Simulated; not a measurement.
# The cost of calculations on BiSb4

The system is a crystal of composition BiSb4. A run at the r²SCAN level (5 atoms, 4×8×8 k mesh) finished in 73 s, on 1 thread of an Arm Neoverse V2. Every run below took under five minutes.

Cell: 5 atoms, space group Amm2, edges of 8.283, 4.430 and 4.430 Å, angles of 90.3°, 90° and 90°, 32.51 Å³ per atom. Single points with forces and stress, run with an electronic-structure code. Settings: a 4×8×8 k mesh; no spin polarisation. Hardware for each run: 1 thread of an Arm Neoverse V2.
- PBE (plane waves to 420 eV with PAW; also bands on a path, DOS, Bader charges and populations): 3.3 min; no gap, pressure 0.0 GPa, largest force 0.001 eV/Å
- r²SCAN (plane waves to 500 eV with PAW): 73 s; no gap, pressure −1.0 GPa, largest force 0.081 eV/Å

No cost ratio is given, since the runs differ in settings.

The r²SCAN run was launched with `dft run input.yaml --threads 1 --pin off --max-ram 2560MiB --backend cpu --events-out ev --progress --plain --runs-dir out`.

Each time is the wall time of a single run on a shared host, where other jobs can slow it. The program was a development build of December 2026, and later builds may differ in speed. Results belong to these settings; their convergence is not shown here.
